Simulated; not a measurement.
# The cost of calculations on Mg2F4

Mg2F4 has 6 atoms, and is taken here as neutral and with spin multiplicity 1. A run at the CCSD(T)/def2-SVP level (92 basis functions) needed 6.0 s, on 4 threads of an Arm Neoverse V2, building on an earlier run. Every run below took under ten seconds.

Neighbour distances: Mg–Mg 2.51 Å, Mg–F 1.77 to 2.04 Å. Single points, run with an electronic-structure code. Settings: no search from other starts; started from an earlier run. Hardware for each run: 4 threads of an Arm Neoverse V2.
- PBE-D4 (def2-TZVP, 188 functions; also forces): 1.4 s; energy −799.41561 hartree, HOMO–LUMO gap 2.92 eV, dipole 9.44 D
- r²SCAN-D4 (def2-TZVP, 188 functions): 2.4 s; energy −799.83666 hartree, HOMO–LUMO gap 4.00 eV
- BHLYP-D4 (def2-TZVP, 188 functions): 1.9 s; energy −799.91070 hartree, HOMO–LUMO gap 7.85 eV
- PBE0-D4 (def2-TZVP, 188 functions): 1.9 s; energy −799.44871 hartree, HOMO–LUMO gap 5.53 eV
- r²SCANh-D4 (def2-TZVP, 188 functions): 3.0 s; energy −799.80913 hartree, HOMO–LUMO gap 4.93 eV
- CCSD(T) (def2-SVP, 92 functions; 6 frozen orbitals): 6.0 s; energy −797.70144 hartree, correlation energy −0.85062 hartree

No ratio to PBE-D4/def2-TZVP is drawn for the higher levels, since the runs differ in settings.

The CCSD(T)/def2-SVP run was launched with `dft run in.yaml --threads 4 --pin off --events-out ev --progress --plain --max-ram 3916MiB`.

Each time is the wall time of a single run on a host shared with other jobs, which makes it rough. The times of the program are those of a development build of December 2026. Results belong to these settings; their convergence is not shown here.
